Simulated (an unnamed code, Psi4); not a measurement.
# Timings for K2H2: PBE, CCSD(T) and more

K2H2 has 4 atoms, and is taken here as neutral and with spin multiplicity 1. A run at the CCSD(T)/def2-TZVPD level (90 basis functions) took 1.5 s in the unnamed code, on 4 threads of an Arm Neoverse N1, building on an earlier run.

Neighbour distances: K–K 3.59 Å, K–H 2.49 Å. Single points, computed with the unnamed code. Settings: no search from other starts. Each run used 4 threads of an Arm Neoverse N1.

| Method | Basis | Energy (hartree) | Correlation energy (hartree) | HOMO–LUMO gap (eV) | Wall time | Notes |
| --- | --- | --- | --- | --- | --- | --- |
| PBE-D4 | def2-TZVP (78 functions) | −1200.56518 | – | 2.28 | 1.1 s | started from an earlier run |
| B97M-V | def2-TZVP (78 functions) | −1200.71934 | – | 2.73 | 4.3 s | started from an earlier run |
| r²SCAN-D4 | def2-TZVP (78 functions) | −1200.93131 | – | 3.13 | 2.3 s | started from an earlier run |
| HF | 6-31G (58 functions) | −1199.35307 | – | 7.08 | 0.40 s |  |
| BHLYP-D4 | def2-TZVP (78 functions) | −1201.02776 | – | 5.00 | 1.1 s | started from an earlier run |
| ωB97M-V | def2-TZVP (78 functions) | −1200.94796 | – | 6.31 | 4.0 s | started from an earlier run |
| ωB97X-V | def2-TZVP (78 functions) | −1200.84494 | – | 7.04 | 3.5 s | started from an earlier run |
| MP2 | def2-TZVP (78 functions) | −1199.78044 | −0.35568 | – | 0.45 s | 10 frozen orbitals; started from an earlier run |
| RPA@PBE | def2-TZVP (78 functions) | −1199.99650 | −0.58584 | – | 1.6 s | 10 frozen orbitals; started from an earlier run |
| CCSD(T) | def2-TZVPD (90 functions) | −1199.83125 | −0.40595 | – | 1.5 s | 10 frozen orbitals; started from an earlier run |

No ratio to PBE-D4/def2-TZVP is drawn for the higher levels, because of different settings or a start from an earlier run.

Another geometry was used too. Neighbour distances: K–K 3.29 Å, K–H 2.11 to 2.29 Å. Single points, computed with Psi4 1.11. Each one ran with 1 thread of an Intel Xeon 6975P-C (Granite Rapids).

| Method | Basis | Energy (hartree) | Correlation energy (hartree) | HOMO–LUMO gap (eV) | Notes |
| --- | --- | --- | --- | --- | --- |
| PBE | def2-TZVP (78 functions) | −1200.54466 | – | 2.41 | also forces |
| HF | def2-SVP (58 functions) | −1199.24266 | – | 7.19 | also forces |
| PBE0 | def2-SVP (58 functions) | −1200.48277 | – | 3.75 | also forces |
| PTPSS | 6-31+G* (58 functions) | −1204.41069 | – | – | no frozen orbitals; sfX2C; density fitting; density fitting for correlation; Cartesian functions |
| MP2 | pcseg-3 (164 functions) | −1199.46435 | −0.05595 | – | 18 frozen orbitals; density fitting; density fitting for correlation; also forces |

No ratio to PBE/def2-TZVP is drawn for PBE0/def2-SVP, PTPSS/6-31+G* or MP2/pcseg-3, since the runs differ in settings.

Another geometry was used too. Neighbour distances: K–K 3.75 Å, K–H 2.60 Å. The geometry need not be a minimum. Single point, run with the unnamed code. Settings: 6-31G (58 functions); no search from other starts. CCSDT (10 frozen orbitals) took 8.0 s on 4 threads of an Arm Neoverse V1. Result: energy −1199.66122 hartree, correlation energy −0.31033 hartree.

The CCSD(T)/def2-TZVPD run was launched with `dft run in.yaml --threads 4 --pin off --events-out ev --progress --plain --max-ram 3916MiB`.

Times are wall-clock times, each measured once on a host shared with other jobs, which makes it rough. The unnamed code was a development build of December 2026, and later builds may differ in speed. The results hold for the settings shown, and need not be converged.
